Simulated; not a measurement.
# Timings for Hg3S2Cl2: PBE and r²SCAN

The system is a crystal of composition Hg3S2Cl2. A run at the r²SCAN level (14 atoms, 6×3×3 k mesh) needed 3.5 min, on 1 thread of an Arm Neoverse V1.

Cell: 14 atoms, space group Pmc2_1, edges of 4.691, 9.654 and 9.079 Å, angles of 90°, 29.37 Å³ per atom. Single points with forces, stress, populations and field gradients, computed with an electronic-structure code. Settings: a 6×3×3 k mesh; no spin polarisation. Each run used 1 thread of an Arm Neoverse V1.
- PBE (plane waves to 420 eV with PAW; also fields on a grid): 2.0 min; gap 0.58 eV, pressure −0.4 GPa, largest force 0.156 eV/Å
- r²SCAN (plane waves to 500 eV with PAW): 3.5 min; gap 0.83 eV, pressure −2.0 GPa, largest force 0.334 eV/Å

No cost ratio is given, since the runs differ in settings.

The r²SCAN run was launched with `dft run input.yaml --threads 1 --pin off --max-ram 2560MiB --backend cpu --events-out ev --progress --plain --runs-dir out`.

Each time is the wall time of a single run on a shared host, where other jobs can slow it. The program was a development build of December 2026, and later builds may differ in speed. Gaps are read on the k mesh, which can miss the band edges. The results hold for the settings shown, and need not be converged.
